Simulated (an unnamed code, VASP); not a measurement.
# The cost of calculations on Ga2As5

The system is a crystal of composition Ga2As5. A run at the r²SCAN level (7 atoms, 12×12×12 k mesh) needed 2.4 min in the unnamed code, on 1 thread of an AMD EPYC 7R43 (Zen 3).

Starting cell: 7 atoms, space group R-3m, edges of 6.187 Å, angles of 59.9°, 23.85 Å³ per atom. Relaxation of cell and atoms, computed with VASP 6.6.1. Settings: plane waves to 500 eV with PAW (As, Ga_d); a 3×3×3 k mesh; no spin polarisation; PBE. Result: relaxed volume 20.64 Å³/atom, no gap.

A busy host probably lengthened the run of PBE.

Another cell: 7 atoms, space group R-3m, edges of 11.863 Å, angles of 18.7°, 21.33 Å³ per atom. Single point with forces and stress, run with the unnamed code. Settings: plane waves to 500 eV with PAW; a 12×12×12 k mesh; no spin polarisation. r²SCAN took 2.4 min on 1 thread of an AMD EPYC 7R43 (Zen 3). Result: no gap, pressure −2.1 GPa, largest force 0.221 eV/Å.

The r²SCAN run was launched with `dft run input.yaml --threads 1 --pin off --max-ram 2560MiB --backend cpu --events-out ev --progress --plain --runs-dir out`.

Each time is the wall time of a single run on a shared host, where other jobs can slow it. The times of the unnamed code are those of a development build of December 2026. Results belong to these settings; their convergence is not shown here.
